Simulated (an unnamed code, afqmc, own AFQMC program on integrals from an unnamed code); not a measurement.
Be2H2 at 18 levels of theory: results, times and hardware

Be2H2 has 4 atoms, and is taken here as neutral and with spin multiplicity 1. A run at the CCSD(T)/def2-QZVPP level (132 basis functions) needed 3.0 s in the unnamed code, on 1 thread of an Arm Neoverse V1.

Neighbour distances: Be–Be 2.11 Å, Be–H 1.35 Å. The geometry need not be a minimum. Single points, run with the unnamed code.

Method          Basis                       Energy (hartree)  Correlation energy (hartree)  HOMO–LUMO gap (eV)  Wall time  Hardware                                              Notes
BLYP            cc-pVDZ (38 functions)      −30.59620         –                             –                   0.60 s     1 thread, Arm Neoverse N1
PBE             cc-pVDZ (38 functions)      −30.53585         –                             3.20                0.48 s     1 thread, Arm Neoverse N1
r²SCAN          cc-pVDZ (38 functions)      −30.58504         –                             –                   1.3 s      1 thread, Arm Neoverse N1
HF              6-31++G** (50 functions)    −30.38133         –                             9.98                0.15 s     1 thread, Arm Neoverse N1
B3LYP           cc-pVDZ (38 functions)      −30.63705         –                             –                   0.57 s     1 thread, Arm Neoverse N1
PBE0            cc-pVDZ (38 functions)      −30.55584         –                             5.11                0.54 s     1 thread, Arm Neoverse N1
ωB97M-V         cc-pVDZ (38 functions)      −30.58565         –                             8.83                2.6 s      1 thread, Arm Neoverse N1
PBE-QIDH        cc-pVDZ (38 functions)      −30.54391         –                             –                   0.90 s     1 thread, Arm Neoverse N1                             2 frozen orbitals
MP2             cc-pVDZ (38 functions)      −30.46271         −0.08065                      –                   0.18 s     1 thread, Arm Neoverse N1                             no frozen orbitals
RPA@PBE         cc-pVDZ (38 functions)      −30.56957         −0.19294                      –                   0.84 s     1 thread, Arm Neoverse N1                             2 frozen orbitals
SC-NEVPT2(2,2)  cc-pVDZ (38 functions)      −30.46103         –                             –                   0.39 s     1 thread, Arm Neoverse V1                             frozen core
CCSD(T)         cc-pVDZ (38 functions)      −30.49007         −0.10802                      –                   0.33 s     1 thread, Arm Neoverse N1                             2 frozen orbitals
CCSD(T)         def2-QZVPP (132 functions)  −30.51247         −0.12314                      –                   3.0 s      1 thread, Arm Neoverse V1                             2 frozen orbitals
BCCD(T)         cc-pVDZ (38 functions)      −30.49008         −0.10803                      –                   0.45 s     1 thread, Arm Neoverse N1                             2 frozen orbitals
CCSDT           def2-SVP (28 functions)     −30.43651         −0.08447                      –                   1.4 s      1 thread, Arm Neoverse V1                             no frozen orbitals
CCSDT(Q)        cc-pVDZ (38 functions)      −30.49059         −0.10853                      –                   2.3 s      1 thread, Arm Neoverse N1                             2 frozen orbitals
CCSDTQ          6-31G (22 functions)        −30.43644         −0.06606                      –                   1.4 s      1 thread, Intel Xeon Platinum 8581C (Emerald Rapids)  2 frozen orbitals
full CI         cc-pVDZ (38 functions)      −30.49060         –                             –                   54 s       1 thread, Arm Neoverse N1                             2 frozen orbitals

At the same numerical settings on the same kind of machine, ωB97M-V/cc-pVDZ took about 2.1 times as long as r²SCAN/cc-pVDZ, CCSDT(Q)/cc-pVDZ about 1.8 times and full CI/cc-pVDZ about 42 times. No ratio to r²SCAN/cc-pVDZ is drawn for the other higher levels, because of different hardware or settings or a very short run. CCSDT(Q)/cc-pVDZ lies 0.52 millihartree below CCSD(T)/cc-pVDZ.

The geometry is the same as above. Single point, computed with afqmc (an in-house AFQMC program). Settings: cc-pVDZ (38 functions); 6 correlated electrons; integrals made beforehand. AFQMC/HF (phaseless, with the HF trial state; statistical error 0.93 millihartree) result: energy −30.49110 hartree.

The CCSD(T)/def2-QZVPP run was launched with:
    dft run in.yaml --threads 1 --pin off --events-out ev --progress --plain --max-ram 1843MiB

Each time is the wall time of a single run on a shared host, where other jobs can slow it. The unnamed code was a development build of December 2026, and later builds may differ in speed. Unless noted, its times include a search for a lower state from other starts. The results hold for the settings shown, and need not be converged.
